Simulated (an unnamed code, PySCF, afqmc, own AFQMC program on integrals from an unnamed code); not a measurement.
# CH3 at 24 levels of theory: results, times and hardware

CH3 has 4 atoms, and is taken here with a charge of +1 and with spin multiplicity 1. A run at the CCSDT(Q)/cc-pVTZ level (72 basis functions) needed 17 s in the unnamed code, on 1 thread of an Intel Xeon Platinum 8375C (Ice Lake).

Neighbour distances: C–H 1.09 Å. The geometry need not be a minimum. Single points, run with the unnamed code.

| Method | Basis | Energy (hartree) | Correlation energy (hartree) | HOMO–LUMO gap (eV) | Wall time | Hardware | Notes |
| --- | --- | --- | --- | --- | --- | --- | --- |
| BLYP | cc-pVTZ (72 functions) | −39.46829 | – | – | 0.51 s | 1 thread, Intel Xeon Platinum 8375C (Ice Lake) |  |
| PBE | cc-pVTZ (72 functions) | −39.42086 | – | 5.48 | 0.45 s | 1 thread, Intel Xeon Platinum 8375C (Ice Lake) |  |
| r²SCAN | cc-pVTZ (72 functions) | −39.45691 | – | – | 0.78 s | 1 thread, Intel Xeon Platinum 8375C (Ice Lake) |  |
| HF | cc-pVTZ (72 functions) | −39.24739 | – | – | 0.33 s | 1 thread, Intel Xeon Platinum 8375C (Ice Lake) | unrestricted |
| B3LYP | cc-pVTZ (72 functions) | −39.49518 | – | – | 0.49 s | 1 thread, Intel Xeon Platinum 8375C (Ice Lake) |  |
| PBE0 | cc-pVTZ (72 functions) | −39.43338 | – | 8.72 | 0.39 s | 1 thread, Intel Xeon Platinum 8375C (Ice Lake) |  |
| ωB97M-V | cc-pVTZ (72 functions) | −39.46201 | – | 13.66 | 1.3 s | 1 thread, Intel Xeon Platinum 8375C (Ice Lake) |  |
| B2PLYP | cc-pVTZ (72 functions) | −39.45257 | – | – | 0.69 s | 1 thread, Intel Xeon Platinum 8375C (Ice Lake) | 1 frozen orbital |
| MP2 | def2-TZVP (49 functions) | −39.37208 | −0.12481 | – | 0.30 s | 1 thread, AMD EPYC 7B13 (Zen 3) | 1 frozen orbital; unrestricted; also forces |
| RPA@PBE | cc-pVTZ (72 functions) | −39.50640 | −0.26606 | – | 0.64 s | 1 thread, Intel Xeon Platinum 8375C (Ice Lake) | 1 frozen orbital |
| MRCISD+Q(4,7) | def2-SVP (29 functions) | −39.33465 | – | – | 3.6 s | 1 thread, Intel Xeon Platinum 8375C (Ice Lake) | frozen core |
| CCSD(T) | cc-pVTZ (72 functions) | −39.40438 | −0.15700 | – | 0.87 s | 1 thread, Intel Xeon Platinum 8375C (Ice Lake) | 1 frozen orbital |
| CCSD(T) | def2-TZVPPD (88 functions) | −39.40487 | −0.15653 | – | 20 s | 1 × NVIDIA H100 + 1 thread, AMD EPYC 7R13 (Zen 3) | 1 frozen orbital |
| CCSD(T) | def2-QZVPP (147 functions) | −39.41408 | −0.16378 | – | 3.7 s | 1 thread, Intel Xeon 6975P-C (Granite Rapids) | 1 frozen orbital |
| BCCD(T) | cc-pVTZ (72 functions) | −39.40439 | −0.15700 | – | 1.1 s | 1 thread, Intel Xeon Platinum 8375C (Ice Lake) | 1 frozen orbital |
| CCSDT | def2-mTZVP (28 functions) | −39.37819 | −0.13821 | – | 0.66 s | 1 thread, Intel Xeon Platinum 8375C (Ice Lake) | no frozen orbitals |
| CCSDT(Q) | cc-pVTZ (72 functions) | −39.40484 | −0.15745 | – | 17 s | 1 thread, Intel Xeon Platinum 8375C (Ice Lake) | 1 frozen orbital |
| CCSDTQ | cc-pVDZ (29 functions) | −39.36768 | −0.13196 | – | 8.0 s | 1 thread, Arm Neoverse V1 | 1 frozen orbital |
| full CI | cc-pVDZ (29 functions) | −39.36768 | – | – | 8.5 s | 1 thread, Arm Neoverse V1 | 1 frozen orbital |

With matching settings and hardware, BCCD(T)/cc-pVTZ took about 0.84 times as long as ωB97M-V/cc-pVTZ, and CCSDT(Q)/cc-pVTZ about 13 times. A ratio under one can come from fewer iterations or a quieter host. No ratio to ωB97M-V/cc-pVTZ is drawn for the other higher levels, because of different hardware or settings or a very short run. CCSDT(Q)/cc-pVTZ lies 0.46 millihartree below CCSD(T)/cc-pVTZ. A busy host probably lengthened the run of CCSD(T)/def2-TZVPPD.

Neighbour distances at the start: C–H 1.09 Å. Geometry optimisations, run with the unnamed code.

| Method | Basis | Energy (hartree) | Correlation energy (hartree) | Wall time | Hardware | Notes |
| --- | --- | --- | --- | --- | --- | --- |
| PBE-D4 | def2-TZVPP (73 functions) | −39.42206 | – | 1.9 s | 2 threads, Intel Xeon Platinum 8259CL (Cascade Lake) |  |
| r²SCAN-D4 | def2-TZVPP (73 functions) | −39.45750 | – | 2.8 s | 2 threads, Intel Xeon Platinum 8259CL (Cascade Lake) |  |
| B3LYP-D4 | def2-TZVPP (73 functions) | −39.49643 | – | 2.2 s | 2 threads, Intel Xeon Platinum 8259CL (Cascade Lake) |  |
| B2PLYP | def2-TZVPP (73 functions) | −39.45322 | – | 3.9 s | 2 threads, Intel Xeon Platinum 8259CL (Cascade Lake) | 1 frozen orbital |
| MP2 | def2-TZVPP (73 functions) | −39.37960 | −0.13104 | 3.5 s | 1 thread, Arm Neoverse N1 | 1 frozen orbital |
| CCSD(T) | cc-pV(T+d)Z | −39.40440 | −0.15688 | 10 s | 2 threads, Arm Neoverse N1 | 1 frozen orbital |

No ratio to PBE-D4/def2-TZVPP is drawn for the higher levels, because of different hardware or settings or possibly different numbers of steps.

Neighbour distances: C–H 1.09 Å. The geometry need not be a minimum. Single points, run with afqmc (an in-house AFQMC program). Settings: 6 correlated electrons; integrals made beforehand.

| Method | Basis | Energy (hartree) | Hardware | Notes |
| --- | --- | --- | --- | --- |
| AFQMC/HF | cc-pVDZ (29 functions) | −39.36853 | 1 × NVIDIA H100 + 2 threads, AMD EPYC 7R13 (Zen 3) | phaseless, with the HF trial state; statistical error 0.71 millihartree |
| AFQMC/HF | aug-cc-pVDZ (50 functions) | −39.37198 | 1 thread, Arm Neoverse V1 | phaseless, with the HF trial state; statistical error 0.96 millihartree |

Another geometry was used too. Neighbour distances: C–H 1.10 Å. Single points, computed with PySCF 2.14.0 (with in-house routines).

| Method | Basis | Energy (hartree) | Correlation energy (hartree) | HOMO–LUMO gap (eV) | Hardware | Notes |
| --- | --- | --- | --- | --- | --- | --- |
| PBE-D3(BJ) | ma-def2-TZVP (53 functions) | −39.42185 | – | 5.43 | 1 thread, Arm Neoverse V1 | density fitting |
| r²SCAN-D3(BJ) | ma-def2-TZVP (53 functions) | −39.45642 | – | 6.45 | 1 thread, Arm Neoverse V1 | density fitting |
| HF | aug-cc-pVTZ (115 functions) | −39.24688 | – | 17.96 | 1 thread, Arm Neoverse V1 | density fitting |
| PBE0-D3(BJ) | aug-cc-pVTZ (115 functions) | −39.43405 | – | 8.64 | 1 thread, Arm Neoverse N1 | density fitting |
| MP2 | aug-cc-pVTZ (115 functions) | −39.38039 | −0.13353 | – | 1 thread, Arm Neoverse V1 | 1 frozen orbital |
| CCSD(T) | aug-cc-pVTZ (115 functions) | −39.40539 | −0.15853 | – | 1 thread, Arm Neoverse V1 | 1 frozen orbital |

No ratio to PBE-D3(BJ)/ma-def2-TZVP is drawn for the higher levels, since the runs differ in hardware or settings. MP2/aug-cc-pVTZ gives 84 % of the correlation energy of CCSD(T)/aug-cc-pVTZ.

The CCSDT(Q)/cc-pVTZ run was launched with `dft run in.yaml --threads 1 --pin off --events-out ev --progress --plain --max-ram 2393MiB`.

Each time is the wall time of a single run on a host shared with other jobs, which makes it rough. Other jobs may have used the GPU too. The times of the unnamed code are those of a development build of December 2026. Unless noted, its times include a search for a lower state from other starts. The results hold for the settings shown, and need not be converged.
